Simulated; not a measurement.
# Timings for Na31Cl33: PBEsol and HSE06

The system is a supercell of composition Na31Cl33 with a charge of +2 per cell. A run at the HSE06 level (64 atoms, 1×1×1 shifted k mesh) finished in 28 s, on one NVIDIA GB300 GPU and 8 threads of an Arm Neoverse V2. Every run below took under a minute.

Cell: 64 atoms, edges of 11.200 Å, angles of 90°, 21.95 Å³ per atom. Single point with forces, populations and analysis of states, computed with an electronic-structure code. Settings: plane waves to 420 eV with PAW; a 1×1×1 shifted k mesh; no spin polarisation; symmetry off. HSE06 took 28 s on one NVIDIA GB300 GPU and 8 threads of an Arm Neoverse V2. Result: gap 2.08 eV, largest force 0.157 eV/Å.

Starting cell: 64 atoms, edges of 11.200 Å, angles of 90°, 21.95 Å³ per atom. Its atoms' positions may differ from those above. Relaxation of the atoms, run with an electronic-structure code. Further output: populations. Settings: plane waves to 420 eV with PAW; a 1×1×1 shifted k mesh; no spin polarisation; symmetry off. PBEsol took 16 s on one NVIDIA GB300 GPU and 8 threads of an Arm Neoverse V2. Result: gap 0.91 eV.

The HSE06 run was launched with `dft run in.yaml --threads 8 --pin off --max-ram 118750MiB --runs-dir r --events-out ev --progress --plain --backend cuda --devices 0,`.

Times are wall-clock times, each measured once on a host shared with other jobs, which makes it rough. Other jobs may have used the GPU too. The program was a development build of December 2026, and later builds may differ in speed. Gaps lie between the cell's highest filled and lowest empty level on the k mesh. Results belong to these settings; their convergence is not shown here.
